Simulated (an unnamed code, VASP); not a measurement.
# What PBE and HSE06 cost for TiAl3

The system is a crystal of composition TiAl3. A run at the HSE06 level (4 atoms, 8×8×8 k mesh) needed 2.2 min in the unnamed code, on 2 threads of an Arm Neoverse V1.

Cell: 4 atoms, space group Pm-3m, edges of 3.956 Å, angles of 90°, 15.47 Å³ per atom. Single points with forces and stress, run with the unnamed code. Settings: no spin polarisation.

| Method | Basis | k mesh | Gap (eV) | Pressure (GPa) | Wall time | Hardware | Notes |
| --- | --- | --- | --- | --- | --- | --- | --- |
| PBE | PAW (an earlier set), 420 eV | 4×4×4 | none | 2.1 | 1.7 s | 2 threads, Intel Xeon at 2.6 GHz (Ice Lake) |  |
| PBEsol | PAW (an earlier set), 420 eV | 4×4×4 | none | −0.5 | 1.9 s | 2 threads, Intel Xeon at 2.6 GHz (Ice Lake) |  |
| r²SCAN | PAW, 500 eV | 4×4×4 | none | 0.1 | 1.2 s | 2 threads, Arm Neoverse V2 |  |
| HSE06 | PAW, 500 eV | 8×8×8 | none | 0.1 | 2.2 min | 2 threads, Arm Neoverse V1 | also Bader charges and fields on a grid |

No ratio to PBE is drawn for r²SCAN or HSE06, since the runs differ in hardware and settings.

The starting cell is the same as above. Relaxations of cell and atoms, computed with VASP 6.6.1. Settings: plane waves to 600 eV with PAW (Al, Ti_sv); a 10×10×10 k mesh; no spin polarisation. Each one ran with 1 MPI rank on an Intel Xeon 6975P-C (Granite Rapids).

| Method | Relaxed volume (Å³/atom) | Gap (eV) |
| --- | --- | --- |
| PBE | 15.75 | none |
| r²SCAN | 15.46 | none |

The cell relaxes to 15.46 Å³ per atom with r²SCAN, against 15.75 with PBE.

The HSE06 run was launched with `dft run input.yaml --threads 2 --pin off --max-ram 4096MiB --backend cpu --events-out ev --progress --plain --runs-dir out`.

Each time is the wall time of a single run on a host shared with other jobs, which makes it rough. The times of the unnamed code are those of a development build of December 2026. The results hold for the settings shown, and need not be converged.
